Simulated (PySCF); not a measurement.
# How long does PBE0 take for C7H8OS2?

C7H8OS2 (SMILES C#CC1CCSC(C=O)S1) has 18 atoms, and is taken here as neutral and with spin multiplicity 1. An NMR calculation at the PBE0/pcSseg-1 level (224 basis functions) needed 35 s in PySCF, on 1 thread of an Arm Neoverse V2. Every run below took under a minute.

Neighbour distances: C–S 1.81 to 1.86 Å, C–O 1.20 Å, C–C 1.20 to 1.53 Å, C–H 1.05 to 1.11 Å. NMR calculation, run with PySCF 2.14.0 (with in-house routines). Settings: pcSseg-1 (224 functions); density fitting. PBE0 took 35 s on 1 thread of an Arm Neoverse V2. Result: mean C shielding 113.8 ppm, mean H shielding 27.99 ppm, HOMO–LUMO gap 5.66 eV.

Another geometry was used too. Neighbour distances: C–S 1.82 to 1.83 Å, C–O 1.20 Å, C–C 1.20 to 1.53 Å, C–H 1.06 to 1.11 Å. Single point, computed with PySCF 2.14.0 (with in-house routines). Settings: def2-SVP (188 functions); density fitting; continuum solvent, acetonitrile. OLYP took 12 s on 1 thread of an Arm Neoverse V2. Result: energy −1142.47359 hartree, HOMO–LUMO gap 2.96 eV, dipole 4.91 D.

Each time is the wall time of a single run on a shared host, where other jobs can slow it. The results hold for the settings shown, and need not be converged.
